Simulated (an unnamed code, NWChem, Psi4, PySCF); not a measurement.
# Li2: results and run times by method

Li2 has 2 atoms, and is taken here with a charge of +1 and with spin multiplicity 2. A run at the CCSD(T)/aug-cc-pVTZ level (92 basis functions) took 8.7 s in the unnamed code, on 1 thread of an Arm Neoverse V1.

Neighbour distances: Li–Li 2.67 Å. Single points, run with the unnamed code. Settings: unrestricted. Each one ran with 1 thread of an Arm Neoverse V1.

| Method | Basis | Energy (hartree) | Correlation energy (hartree) | Wall time | Notes |
| --- | --- | --- | --- | --- | --- |
| PBE | aug-cc-pVTZ (92 functions) | −14.76097 | – | 4.5 s |  |
| revPBE | aug-cc-pVTZ (92 functions) | −14.80950 | – | 4.5 s |  |
| r²SCAN | aug-cc-pVTZ (92 functions) | −14.80378 | – | 9.6 s |  |
| HF | aug-cc-pVTZ (92 functions) | −14.71151 | – | 1.7 s |  |
| B3LYP | aug-cc-pVTZ (92 functions) | −14.82197 | – | 6.3 s |  |
| HSE06 | aug-cc-pVTZ (92 functions) | −14.77086 | – | 6.3 s |  |
| PBE0 | aug-cc-pVTZ (92 functions) | −14.77282 | – | 5.7 s |  |
| B2PLYP | aug-cc-pVTZ (92 functions) | −14.78866 | – | 6.6 s | no frozen orbitals |
| MP2 | aug-cc-pVTZ (92 functions) | −14.73550 | −0.02398 | 0.97 s | no frozen orbitals |
| RPA@PBE | aug-cc-pVTZ (92 functions) | −14.78224 | −0.07279 | 6.3 s | no frozen orbitals |
| CCSD(T) | aug-cc-pVTZ (92 functions) | −14.73999 | −0.02848 | 8.7 s | no frozen orbitals |
| CCSDT | def2-SVP (18 functions) | −14.70114 | −0.00512 | 0.72 s | no frozen orbitals |
| CCSDT(Q) | def2-SVP (18 functions) | −14.70114 | −0.00512 | 1.1 s | no frozen orbitals |
| CCSDTQ | 3-21G (18 functions) | −14.61029 | −0.00057 | 6.3 s | no frozen orbitals |
| full CI | def2-SVP (18 functions) | −14.70114 | – | 0.93 s | no frozen orbitals |

No ratio to PBE/aug-cc-pVTZ is drawn for the higher levels, because of different settings or searches for a lower state. MP2/aug-cc-pVTZ gives 84 % of the correlation energy of CCSD(T)/aug-cc-pVTZ.

The geometry is the same as above. Single points, computed with Psi4 1.11. Settings: aug-cc-pVTZ (92 functions); unrestricted. Each one ran with 1 thread of an Intel Xeon at 2.5 GHz (Skylake/Cascade Lake).

| Method | Energy (hartree) | Correlation energy (hartree) | Notes |
| --- | --- | --- | --- |
| PBE | −14.76097 | – | also forces |
| r²SCAN | −14.80378 | – |  |
| HF | −14.71151 | – |  |
| B3LYP | −14.82197 | – | also forces |
| DSD-PBEP86 | −14.75431 | – | no frozen orbitals; density fitting for correlation |
| MP2 | −14.73550 | −0.02398 | no frozen orbitals |
| MP3 | −14.73917 | −0.02765 | no frozen orbitals |
| CCSD(T) | −14.73999 | −0.02848 | no frozen orbitals |

MP2 gives 84 % of the correlation energy of CCSD(T).

The geometry is the same as above. Single points, run with PySCF 2.14.0. Settings: aug-cc-pVTZ (92 functions); unrestricted. Hardware for each run: 1 thread of an Arm Neoverse V1.

| Method | Energy (hartree) | Correlation energy (hartree) |
| --- | --- | --- |
| PBE | −14.76096 | – |
| r²SCAN | −14.80376 | – |
| B3LYP | −14.82196 | – |
| B2PLYP | −14.78864 | – |
| CCSD(T) | −14.73995 | −0.02843 |

The geometry is the same as above. Single points, run with NWChem 7.3.0. Settings: aug-cc-pVTZ (92 functions); unrestricted. Each one ran with 1 thread of an Intel Xeon 6975P-C (Granite Rapids).

| Method | Energy (hartree) |
| --- | --- |
| BLYP | −14.80343 |
| r²SCAN | −14.80378 |
| PBE0 | −14.77282 |
| B2PLYP | −14.78866 |

The CCSD(T)/aug-cc-pVTZ (unnamed code) run was launched with `dft run job.yaml --threads 1 --pin off --max-ram 3480MiB --events-out events.jsonl --progress --plain --runs-dir runs`.

Each time is the wall time of a single run on a shared host, where other jobs can slow it. The unnamed code was a development build of December 2026, and later builds may differ in speed. Unless noted, its times include a search for a lower state from other starts. The results hold for the settings shown, and need not be converged.
